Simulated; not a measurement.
# What PBE and r²SCAN cost for LaPt2Ge2

The system is a crystal of composition LaPt2Ge2. A run at the r²SCAN level (20 atoms, 4×8×4 k mesh) finished in 98 s, on 4 threads of an Intel Xeon 6975P-C (Granite Rapids).

Cell: 20 atoms, space group P2_1/c, edges of 9.850, 4.458 and 8.886 Å, angles of 90°, 90.9° and 90°, 19.51 Å³ per atom. Single points with forces, stress, populations and field gradients, computed with an electronic-structure code. Settings: a 4×8×4 k mesh. Each run used 4 threads of an Intel Xeon 6975P-C (Granite Rapids).
- LDA (plane waves to 420 eV with PAW; no spin polarisation): 44 s; no gap, pressure −5.9 GPa, largest force 0.163 eV/Å
- PBE+SOC (plane waves to 420 eV with fully relativistic PAW; noncollinear spin): 14 min; no gap, pressure 2.3 GPa, largest force 0.032 eV/Å
- r²SCAN (plane waves to 500 eV with PAW; no spin polarisation; also fields on a grid): 98 s; no gap, pressure −0.1 GPa, largest force 0.199 eV/Å

No ratio to PBE+SOC is drawn for r²SCAN, since the runs differ in settings.

The r²SCAN run was launched with `dft run input.yaml --threads 4 --pin off --max-ram 8192MiB --backend cpu --events-out ev --progress --plain --runs-dir out`.

Each time is the wall time of a single run on a host shared with other jobs, which makes it rough. The times of the program are those of a development build of December 2026. With spin, its times can include a search for a lower state. Results belong to these settings; their convergence is not shown here.
